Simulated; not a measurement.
# How long does CCSD(T) take for PH2SeS?

PH2SeS (SMILES P[Se][S]) has 5 atoms, and is taken here as neutral and with spin multiplicity 2. A run at the CCSD(T)/def2-SVP level (78 basis functions) finished in 14 s, on 1 thread of an Intel Xeon 6975P-C (Granite Rapids). Every run below took under a minute.

Neighbour distances: Se–S 2.10 Å, P–Se 2.32 Å, P–H 1.43 Å. Single points, run with an electronic-structure code. Settings: unrestricted. Hardware for each run: 1 thread of an Intel Xeon 6975P-C (Granite Rapids).
- MP2 (def2-TZVPP, 160 functions; 19 frozen orbitals): 13 s; energy −3139.87554 hartree, correlation energy −0.57469 hartree
- CCSD(T) (def2-SVP, 78 functions; 19 frozen orbitals): 14 s; energy −3139.25565 hartree, correlation energy −0.51599 hartree

No ratio is drawn from the two times, since the runs differ in settings.

Another geometry was used too. Neighbour distances: Se–S 2.07 Å, P–Se 2.29 Å, P–H 1.39 to 1.40 Å. Single point, computed with an electronic-structure code. Settings: def2-SVP (78 functions); unrestricted; no search from other starts. r²SCAN-D4 took 2.4 s on 1 thread of an Intel Xeon 6975P-C (Granite Rapids). Result: energy −3141.70897 hartree.

The CCSD(T)/def2-SVP run was launched with `dft run input.yaml --threads 1 --pin off --max-ram 2610MiB --events-out events.jsonl --progress --plain --runs-dir runs`.

Times are wall-clock times, each measured once on a host shared with other jobs, which makes it rough. The times of the program are those of a development build of December 2026. Unless noted, its times include a search for a lower state from other starts. The results hold for the settings shown, and need not be converged.
